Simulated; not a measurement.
# Timings for C3H5Ga: BLYP, CCSD(T) and more

C3H5Ga (SMILES C=[C]1[CH2][GaH]1) has 9 atoms, and is taken here as neutral and with spin multiplicity 1. A run at the CCSD(T)/def2-TZVPP level (211 basis functions) took 2.4 min, on 2 threads of an Arm Neoverse V1. Every run below took under five minutes.

Neighbour distances: Ga–C 1.90 to 1.98 Å, C–C 1.33 to 1.51 Å, Ga–H 1.54 Å, C–H 1.08 to 1.09 Å. Single points, run with an electronic-structure code. Each run used 2 threads of an Arm Neoverse V1.

| Method | Basis | Energy (hartree) | Correlation energy (hartree) | HOMO–LUMO gap (eV) | Dipole (D) | Wall time | Notes |
| --- | --- | --- | --- | --- | --- | --- | --- |
| BLYP-D4 | def2-TZVPP (211 functions) | −2042.14305 | – | 2.49 | – | 3.1 s |  |
| revPBE-D4 | def2-TZVPP (211 functions) | −2041.96490 | – | 2.59 | – | 3.1 s |  |
| B97M-V | def2-TZVPP (211 functions) | −2041.75151 | – | 2.82 | – | 16 s |  |
| r²SCAN-D4 | def2-TZVPP (211 functions) | −2042.03197 | – | 2.97 | 1.10 | 8.0 s | also forces |
| HSE06-D4 | def2-TZVPP (211 functions) | −2041.71145 | – | 3.61 | – | 5.0 s |  |
| LC-ωPBE | def2-TZVPP (211 functions) | −2041.77437 | – | 8.97 | – | 4.0 s |  |
| PBE0-D4 | def2-TZVPP (211 functions) | −2041.71931 | – | 4.37 | – | 4.3 s |  |
| B2PLYP | def2-TZVPP (211 functions) | −2041.63768 | – | – | – | 8.5 s | 12 frozen orbitals |
| MP2 | def2-QZVPP (410 functions) | −2040.72866 | −0.99808 | – | – | 45 s | 12 frozen orbitals |
| RPA@PBE | def2-TZVPP (211 functions) | −2040.78900 | −1.16245 | – | – | 10 s | 12 frozen orbitals |
| CCSD(T) | def2-TZVPP (211 functions) | −2040.46191 | −0.77646 | – | – | 2.4 min | 12 frozen orbitals |

On like hardware and at like settings, B2PLYP/def2-TZVPP took about 2.7 times as long as BLYP-D4/def2-TZVPP, RPA@PBE/def2-TZVPP about 3.2 times and CCSD(T)/def2-TZVPP about 46 times. No ratio to BLYP-D4/def2-TZVPP is drawn for r²SCAN-D4/def2-TZVPP or MP2/def2-QZVPP, since the runs differ in settings.

The CCSD(T)/def2-TZVPP run was launched with `dft run in.yaml --threads 2 --pin off --events-out ev --progress --plain --max-ram 4352MiB`.

Each time is the wall time of a single run on a host shared with other jobs, which makes it rough. The times of the program are those of a development build of December 2026. Unless noted, its times include a search for a lower state from other starts. Results belong to these settings; their convergence is not shown here.
